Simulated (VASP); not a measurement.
# Timings for BaMgPF: PBE and r²SCAN

The system is a crystal of composition BaMgPF. A relaxation of cell and atoms at the r²SCAN level (8 atoms, 6×6×4 k mesh) needed 32 min in VASP, with 1 MPI rank on an Intel Xeon.

Starting cell: 8 atoms, space group P4/nmm, edges of 4.334, 4.334 and 9.573 Å, angles of 90°, 22.48 Å³ per atom. Relaxations of cell and atoms, computed with VASP 6.6.1. Settings: plane waves to 600 eV with PAW (Ba_sv, F, Mg, P); a 6×6×4 k mesh; no spin polarisation.

| Method | Relaxed volume (Å³/atom) | Gap (eV) | Wall time | Hardware |
| --- | --- | --- | --- | --- |
| PBE-D3(BJ) | 21.87 | 1.78 | 7.8 min | 1 MPI rank, Intel Xeon Platinum 8481C (Sapphire Rapids) |
| r²SCAN | 22.36 | 2.13 | 32 min | 1 MPI rank, Intel Xeon |

No ratio is drawn from the two times, since the runs differ in hardware. The cell relaxes to 22.36 Å³ per atom with r²SCAN, against 21.87 with PBE-D3(BJ). The time of r²SCAN includes a first step with PBE, which took 2.3 min.

Each step of the r²SCAN run was launched with `mpirun -np 1 vasp_std > vasp.out`.

Times are wall-clock times, each measured once on a host shared with other jobs, which makes it rough. Gaps are read on the k mesh, which can miss the band edges. Results belong to these settings; their convergence is not shown here.
